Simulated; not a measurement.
What PBE and HSE06 cost for NaSi63C64

The system is a supercell of composition NaSi63C64 with a charge of +2 per cell. A run at the HSE06 level (128 atoms, 1×1×1 shifted k mesh) needed 1.8 min, on one NVIDIA H100 GPU and 4 threads of an AMD EPYC 7R13 (Zen 3), building on an earlier run. Every run below took under five minutes.

Cell: 128 atoms, edges of 12.388 Å, angles of 60°, 10.50 Å³ per atom. Single points with forces, computed with an electronic-structure code. Settings: spin-polarised; total moment held. Each run used one NVIDIA H100 GPU and 4 threads of an AMD EPYC 7R13 (Zen 3).

Method  Basis                         k mesh         Gap (eV)  Largest force (eV/Å)  Net moment (μB)  Wall time  Notes
PBE     PAW (an earlier set), 420 eV  1×1×1 shifted  0.36      0.024                 1.00             4.8 s      started from an earlier run
r²SCAN  PAW (an earlier set), 500 eV  2×2×2 shifted  0.06      0.430                 1.00             14 s
HSE06   PAW (an earlier set), 420 eV  1×1×1 shifted  –         0.400                 –                1.8 min    started from an earlier run; also populations, field gradients and analysis of states

No ratio to PBE is drawn for r²SCAN or HSE06, since the runs differ in settings. At one k point in this cell, the results of HSE06 may be off.

Each time is the wall time of a single run on a host shared with other jobs, which makes it rough. Other jobs may have used the GPU too. The times of the program are those of a development build of December 2026. With spin, its times can include a search for a lower state. Gaps lie between the cell's highest filled and lowest empty level on the k mesh. Results belong to these settings; their convergence is not shown here.
